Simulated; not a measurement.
# How long does r²SCAN take for CH3BClMg?

CH3BClMg has 7 atoms, and is taken here with a charge of −1 and with spin multiplicity 1. A run at the r²SCAN-D4/def2-SVPD level (112 basis functions) needed 2.1 s, on 2 threads of an Arm Neoverse V1. Every run below took under ten seconds.

Neighbour distances include: Mg–Cl 2.85 Å, B–Cl 1.89 Å, Mg–B 2.03 Å, B–C 1.42 Å. Single points, run with an electronic-structure code. Each one ran with 2 threads of an Arm Neoverse V1.

| Method | Basis | Energy (hartree) | Wall time | Notes |
| --- | --- | --- | --- | --- |
| r²SCAN-D4 | def2-SVPD (112 functions) | −724.69293 | 2.1 s | no search from other starts |
| HF | STO-3G (31 functions) | −714.98144 | 0.12 s |  |

No ratio is drawn from the two times, since the runs differ in settings.

The r²SCAN-D4/def2-SVPD run was launched with `dft run input.yaml --threads 2 --pin off --max-ram 4350MiB --events-out events.jsonl --progress --plain --runs-dir runs`.

Times are wall-clock times, each measured once on a shared host, where other jobs can slow it. The times of the program are those of a development build of December 2026. Unless noted, its times include a search for a lower state from other starts. Results belong to these settings; their convergence is not shown here.
